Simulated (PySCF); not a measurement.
# C2H4I at 6 levels of theory: results, times and hardware

C2H4I (SMILES C=C.[I]) has 7 atoms, and is taken here as neutral and with spin multiplicity 2. A run at the PBE0-D3(BJ)/def2-TZVP level (136 basis functions) took 12 s in PySCF, on 1 thread of an Arm Neoverse N1. Every run below took under a minute.

Neighbour distances: C–C 1.35 Å, C–H 1.09 Å. No bond of normal length joins C2H4 and I, which come within 2.98 Å. Single points, computed with PySCF 2.14.0 (with in-house routines). Settings: def2-TZVP (136 functions); unrestricted; density fitting; core potential. Each one ran with 1 thread of an Arm Neoverse N1.
- OPBE: 15 s; energy −376.68394 hartree, dipole 2.48 D
- PBE-D3(BJ): 15 s; energy −376.18495 hartree, dipole 2.59 D
- M06-L: 31 s; energy −376.46149 hartree, dipole 2.44 D
- B97-2: 12 s; energy −376.58463 hartree, dipole 2.50 D
- BHandHLYP: 14 s; energy −376.20673 hartree, dipole 2.25 D
- PBE0-D3(BJ): 12 s; energy −376.22004 hartree, dipole 2.42 D

With matching settings and hardware, PBE0-D3(BJ) took about 0.82 times as long as PBE-D3(BJ). A ratio under one can come from fewer iterations or a quieter host. No ratio to PBE-D3(BJ) is drawn for M06-L, since the runs differ in settings.

Times are wall-clock times, each measured once on a shared host, where other jobs can slow it. The results hold for the settings shown, and need not be converged.
